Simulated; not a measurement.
# Pt3Al at 3 levels of theory: results, times and hardware

Pt3Al has 4 atoms, and is taken here with a charge of +1 and with spin multiplicity 1. A run at the PBE0-D4/def2-TZVP level (157 basis functions) finished in 3.4 s, on 4 threads of an Arm Neoverse V2, building on an earlier run. Every run below took under ten seconds.

Neighbour distances: Pt–Pt 2.53 Å, Pt–Al 2.32 to 2.69 Å. Single points, computed with an electronic-structure code. Settings: def2-TZVP (157 functions); no search from other starts; core potential; started from an earlier run. Each one ran with 4 threads of an Arm Neoverse V2.

| Method | Energy (hartree) | HOMO–LUMO gap (eV) | Wall time |
| --- | --- | --- | --- |
| PBE-D4 | −600.30830 | 0.17 | 2.5 s |
| r²SCAN-D4 | −600.41499 | 0.46 | 5.5 s |
| PBE0-D4 | −600.14219 | 2.22 | 3.4 s |

No ratio to PBE-D4 is drawn for r²SCAN-D4 or PBE0-D4, because of a start from an earlier run.

The PBE0-D4 run was launched with `dft run in.yaml --threads 4 --pin off --events-out ev --progress --plain --max-ram 3916MiB`.

Each time is the wall time of a single run on a shared host, where other jobs can slow it. The times of the program are those of a development build of December 2026. The results hold for the settings shown, and need not be converged.
